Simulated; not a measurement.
# The cost of calculations on C2H4Li

C2H4Li has 7 atoms, and is taken here with a charge of +1 and with spin multiplicity 1. A run at the r²SCAN-D4/def2-SVP level (57 basis functions) took 0.56 s, on 2 threads of an Intel Xeon Platinum 8488C (Sapphire Rapids). Every run below took under ten seconds.

Neighbour distances: C–C 1.26 Å, Li–C 2.07 Å, C–H 1.09 Å. No bond of normal length joins C2H2Li, H and H, which come within 0.83 Å. Single points, run with an electronic-structure code. Each run used 2 threads of an Intel Xeon Platinum 8488C (Sapphire Rapids).
- r²SCAN-D4 (def2-SVP, 57 functions; no search from other starts): 0.56 s; energy −85.64433 hartree
- HF (STO-3G, 19 functions): 0.08 s; energy −84.13727 hartree

No ratio is drawn from the two times, since the runs differ in settings.

The r²SCAN-D4/def2-SVP run was launched with `dft run input.yaml --threads 2 --pin off --max-ram 4350MiB --events-out events.jsonl --progress --plain --runs-dir runs`.

Times are wall-clock times, each measured once on a shared host, where other jobs can slow it. The program was a development build of December 2026, and later builds may differ in speed. Unless noted, its times include a search for a lower state from other starts. Results belong to these settings; their convergence is not shown here.
